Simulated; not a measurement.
# What LDA and r²SCAN cost for CaV2O4

The system is a periodic cell of composition CaV2O4. A run at the r²SCAN level (28 atoms, 3×7×2 k mesh) needed 30 min, on 8 threads of an Arm Neoverse N1.

Cell: 28 atoms, space group Pnma, edges of 9.200, 3.010 and 10.660 Å, angles of 90°, 10.54 Å³ per atom. Single points with forces, stress and field gradients, computed with an electronic-structure code. Settings: a 3×7×2 k mesh; spin-polarised. Hardware for each run: 8 threads of an Arm Neoverse N1.

| Method | Basis | Gap (eV) | Pressure (GPa) | Largest force (eV/Å) | Net moment (μB) | Wall time | Notes |
| --- | --- | --- | --- | --- | --- | --- | --- |
| LDA+U | PAW (an earlier set), 420 eV | 1.20 | −6.1 | 0.166 | 16.00 | 39 min | U = 3.25 eV on V; also populations |
| PBEsol | PAW with unfrozen cores, 460 eV | none | −5.8 | 0.350 | 16.00 | 5.3 min |  |
| r²SCAN | PAW (an earlier set), 500 eV | 0.08 | −0.4 | 0.378 | 16.00 | 30 min | also populations |

No ratio to LDA+U is drawn for r²SCAN, since the runs differ in settings.

The r²SCAN run was launched with `dft run input.yaml --threads 8 --pin off --max-ram 20480MiB --backend cpu --events-out ev --progress --plain --runs-dir out`.

Each time is the wall time of a single run on a host shared with other jobs, which makes it rough. The program was a development build of December 2026, and later builds may differ in speed. With spin, its times can include a search for a lower state. Gaps are read on the k mesh, which can miss the band edges. Some runs may not have reached the lowest state. Results belong to these settings; their convergence is not shown here.
